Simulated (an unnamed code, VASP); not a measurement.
# MgIr: results and run times by method

The system is a crystal of composition MgIr. A relaxation of cell and atoms at the r²SCAN level (2 atoms, 14×14×14 k mesh) needed 21 s in the unnamed code, on 1 thread of an Intel Xeon at 2.7 GHz.

Starting cell: 2 atoms, space group Pm-3m, edges of 3.083 Å, angles of 90°, 14.65 Å³ per atom. Relaxation of cell and atoms, run with the unnamed code. Settings: plane waves to 500 eV with PAW; a 14×14×14 k mesh; no spin polarisation. r²SCAN took 21 s on 1 thread of an Intel Xeon at 2.7 GHz. Result: relaxed volume 14.74 Å³/atom, no gap.

Starting cell: 2 atoms, space group Pm-3m, edges of 3.075 Å, angles of 90°, 14.54 Å³ per atom. Relaxation of cell and atoms, computed with VASP 6.6.1. Settings: plane waves to 600 eV with PAW (Ir, Mg); a 14×14×14 k mesh; no spin polarisation; PBEsol. Result: relaxed volume 14.66 Å³/atom, no gap.

The r²SCAN run was launched with `dft run input.yaml --threads 1 --pin off --max-ram 2560MiB --backend cpu --events-out ev --progress --plain --runs-dir out`.

Times are wall-clock times, each measured once on a shared host, where other jobs can slow it. The unnamed code was a development build of December 2026, and later builds may differ in speed. The results hold for the settings shown, and need not be converged.
